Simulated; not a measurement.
# The cost of calculations on Ga3AlSb2

The system is a crystal of composition Ga3AlSb2. A run at the r²SCAN level (6 atoms, 12×12×4 k mesh) took 46 s, on 1 thread of an Arm Neoverse V2.

Cell: 6 atoms, space group P-3m1, edges of 4.124, 4.124 and 9.358 Å, angles of 90°, 90° and 120°, 22.97 Å³ per atom. Single points with forces and stress, computed with an electronic-structure code. Settings: a 12×12×4 k mesh; no spin polarisation. Each one ran with 1 thread of an Arm Neoverse V2.
- PBE (plane waves to 420 eV with PAW; also bands on a path, DOS, Bader charges, populations and fields on a grid): 1.9 min; no gap, pressure 0.0 GPa, largest force 0.006 eV/Å
- r²SCAN (plane waves to 500 eV with PAW): 46 s; no gap, pressure −1.7 GPa, largest force 0.067 eV/Å

No cost ratio is given, since the runs differ in settings.

The r²SCAN run was launched with `dft run input.yaml --threads 1 --pin off --max-ram 2560MiB --backend cpu --events-out ev --progress --plain --runs-dir out`.

Times are wall-clock times, each measured once on a shared host, where other jobs can slow it. The program was a development build of December 2026, and later builds may differ in speed. The results hold for the settings shown, and need not be converged.
